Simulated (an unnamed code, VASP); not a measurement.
# The cost of calculations on MgTeO4

The system is a crystal of composition MgTeO4. A relaxation of cell and atoms at the r²SCAN+rVV10 level (6 atoms, 6×6×6 k mesh) needed 1.8 min in the unnamed code, on 2 threads of an Intel Xeon 6975P-C (Granite Rapids).

Starting cell: 6 atoms, space group I-4, edges of 5.731 Å, angles of 120.5°, 120.5° and 89.2°, 22.02 Å³ per atom. Relaxation of cell and atoms, computed with the unnamed code. Further output: fields on a grid. Settings: plane waves to 500 eV with PAW; a 6×6×6 k mesh; no spin polarisation. r²SCAN+rVV10 took 1.8 min on 2 threads of an Intel Xeon 6975P-C (Granite Rapids). Result: relaxed volume 20.79 Å³/atom, gap 3.75 eV.

Starting cell: 6 atoms, space group P1, edges of 5.794, 5.629 and 5.714 Å, angles of 119.3°, 121° and 89.8°, 21.90 Å³ per atom. Relaxation of cell and atoms, computed with VASP 6.6.1. Settings: plane waves to 600 eV with PAW (Mg, O, Te); a 4×4×4 k mesh; no spin polarisation; PBEsol. Result: relaxed volume 21.72 Å³/atom, gap 2.97 eV.

The r²SCAN+rVV10 run was launched with `dft run input.yaml --threads 2 --pin off --max-ram 2211MiB --backend cpu --events-out ev --progress --plain --runs-dir out`.

Each time is the wall time of a single run on a shared host, where other jobs can slow it. The times of the unnamed code are those of a development build of December 2026. Gaps are read on the k mesh, which can miss the band edges. The results hold for the settings shown, and need not be converged.
